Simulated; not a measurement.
# Timings for CH6AlSi2: MP2 and CCSD(T)

CH6AlSi2 (SMILES C[SiH]=[SiH][AlH+]) has 10 atoms, and is taken here with a charge of +1 and with spin multiplicity 1. A run at the CCSD(T)/def2-SVP level (98 basis functions) needed 9.0 s, on 1 thread of an Intel Xeon at 2.7 GHz. Every run below took under a minute.

Neighbour distances include: Si–Si 2.27 Å, Al–Si 2.35 Å, Si–C 1.87 Å, Si–H 1.48 to 1.51 Å. Single points, run with an electronic-structure code. Each one ran with 1 thread of an Intel Xeon at 2.7 GHz.

| Method | Basis | Energy (hartree) | Correlation energy (hartree) | Wall time | Notes |
| --- | --- | --- | --- | --- | --- |
| MP2 | def2-TZVPP (241 functions) | −861.35726 | −0.46784 | 16 s | 16 frozen orbitals |
| CCSD(T) | def2-SVP (98 functions) | −861.00988 | −0.45474 | 9.0 s | 16 frozen orbitals |

No cost ratio is given, since the runs differ in settings.

The CCSD(T)/def2-SVP run was launched with `dft run input.yaml --threads 1 --pin off --max-ram 2610MiB --events-out events.jsonl --progress --plain --runs-dir runs`.

Each time is the wall time of a single run on a shared host, where other jobs can slow it. The program was a development build of December 2026, and later builds may differ in speed. Unless noted, its times include a search for a lower state from other starts. Results belong to these settings; their convergence is not shown here.
